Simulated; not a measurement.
The cost of calculations on SnSiNH7

SnSiNH7 (SMILES [SiH3][NH][SnH3]) has 10 atoms, and is taken here as neutral and with spin multiplicity 1. A run at the CCSD(T)/def2-TZVPP level (221 basis functions) took 3.2 min, on 2 threads of an Arm Neoverse V1.

Neighbour distances include: Sn–N 2.03 Å, Si–N 1.71 Å, Sn–H 1.70 to 1.71 Å, Si–H 1.49 Å. Single points, run with an electronic-structure code. Settings: core potential. Hardware for each run: 2 threads of an Arm Neoverse V1.

Method        Basis                       Energy (hartree)  Correlation energy (hartree)  HOMO–LUMO gap (eV)  Dipole (D)  Wall time  Notes
LDA           def2-TZVPP (221 functions)  −560.76965        –                             4.46                –           1.9 s
BLYP-D4       def2-TZVPP (221 functions)  −562.70757        –                             4.56                –           3.7 s
B97M-V        def2-TZVPP (221 functions)  −562.70824        –                             5.14                –           14 s
r²SCAN-D4     def2-TZVPP (221 functions)  −562.80446        –                             5.25                1.37        8.0 s      also forces
CAM-B3LYP-D4  def2-TZVPP (221 functions)  −562.75598        –                             8.95                –           5.5 s
HSE06-D4      def2-TZVPP (221 functions)  −562.58849        –                             5.94                –           5.5 s
PBE0-D4       def2-TZVPP (221 functions)  −562.60104        –                             6.71                –           4.9 s
B2PLYP        def2-TZVPP (221 functions)  −562.40347        –                             –                   –           9.0 s      10 frozen orbitals
MP2           def2-QZVPP (419 functions)  −561.78135        −0.91846                      –                   –           29 s       10 frozen orbitals
RPA@PBE       def2-TZVPP (221 functions)  −561.91565        −1.11960                      –                   –           9.0 s      10 frozen orbitals
CCSD(T)       def2-TZVPP (221 functions)  −561.58835        −0.74004                      –                   –           3.2 min    10 frozen orbitals

With matching settings and hardware, B2PLYP/def2-TZVPP took about 4.6 times as long as LDA/def2-TZVPP, RPA@PBE/def2-TZVPP about 4.6 times and CCSD(T)/def2-TZVPP about 99 times. No ratio to LDA/def2-TZVPP is drawn for r²SCAN-D4/def2-TZVPP or MP2/def2-QZVPP, since the runs differ in settings.

The CCSD(T)/def2-TZVPP run was launched with:
    dft run in.yaml --threads 2 --pin off --events-out ev --progress --plain --max-ram 4352MiB

Times are wall-clock times, each measured once on a host shared with other jobs, which makes it rough. The times of the program are those of a development build of December 2026. Unless noted, its times include a search for a lower state from other starts. The results hold for the settings shown, and need not be converged.
